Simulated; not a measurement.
# What PBEsol and HSE06 cost for Zr31InO64

The system is a supercell of composition Zr31InO64 with a charge of −1 per cell. A run at the HSE06 level (96 atoms, 1×1×1 shifted k mesh) took 38 s, on one NVIDIA GB200 GPU and 8 threads of an Arm Neoverse V2. Every run below took under a minute.

Cell: 96 atoms, edges of 10.256, 10.423 and 10.590 Å, angles of 90°, 99.6° and 90°, 11.63 Å³ per atom. Single point with forces, populations and analysis of states, computed with an electronic-structure code. Settings: plane waves to 420 eV with PAW; a 1×1×1 shifted k mesh; no spin polarisation; symmetry off. HSE06 took 38 s on one NVIDIA GB200 GPU and 8 threads of an Arm Neoverse V2. Result: gap 5.45 eV, largest force 0.298 eV/Å.

Starting cell: 96 atoms, edges of 10.256, 10.423 and 10.590 Å, angles of 90°, 99.6° and 90°, 11.63 Å³ per atom. Its atoms' positions may differ from those above. Relaxation of the atoms, run with an electronic-structure code. Further output: populations. Settings: plane waves to 420 eV with PAW; a 1×1×1 shifted k mesh; no spin polarisation; symmetry off. PBEsol took 6.8 s on one NVIDIA GB200 GPU and 8 threads of an Arm Neoverse V2. Result: gap 3.81 eV.

The HSE06 run was launched with `dft run in.yaml --threads 8 --pin off --max-ram 118750MiB --runs-dir r --events-out ev --progress --plain --backend cuda --devices 0, --max-vram 170GiB`.

Each time is the wall time of a single run on a host shared with other jobs, which makes it rough. Other jobs may have used the GPU too. The program was a development build of December 2026, and later builds may differ in speed. Gaps lie between the cell's highest filled and lowest empty level on the k mesh. The results hold for the settings shown, and need not be converged.
